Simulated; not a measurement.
# What PBE and CCSD(T) cost for C2H3BS

C2H3BS has 7 atoms, and is taken here as neutral and with spin multiplicity 1. A run at the CCSD(T)/def2-TZVPP level (177 basis functions) needed 36 s, on 2 threads of an Arm Neoverse V2. Every run below took under a minute.

Neighbour distances: B–S 1.61 Å, C–C 1.33 Å, B–C 1.51 Å, C–H 1.08 to 1.09 Å. Single points, computed with an electronic-structure code. Settings: def2-TZVPP (177 functions). Hardware for each run: 2 threads of an Arm Neoverse V2.
- PBE-D4: 1.8 s; energy −500.80010 hartree
- r²SCAN-D4: 3.9 s; energy −501.02125 hartree
- B3LYP-D4: 2.7 s; energy −501.14829 hartree
- PBE0-D4: 2.7 s; energy −500.84286 hartree, HOMO–LUMO gap 5.79 eV
- ωB97M-V: 8.0 s; energy −501.04427 hartree
- CCSD(T) (8 frozen orbitals): 36 s; energy −500.39764 hartree, correlation energy −0.63924 hartree

On like hardware and at like settings, r²SCAN-D4 took about 2.2 times as long as PBE-D4, ωB97M-V about 4.6 times and CCSD(T) about 20 times.

The CCSD(T) run was launched with `dft run in.yaml --threads 2 --pin off --events-out ev --progress --plain --max-ram 4352MiB`.

Each time is the wall time of a single run on a shared host, where other jobs can slow it. The program was a development build of December 2026, and later builds may differ in speed. Unless noted, its times include a search for a lower state from other starts. The results hold for the settings shown, and need not be converged.
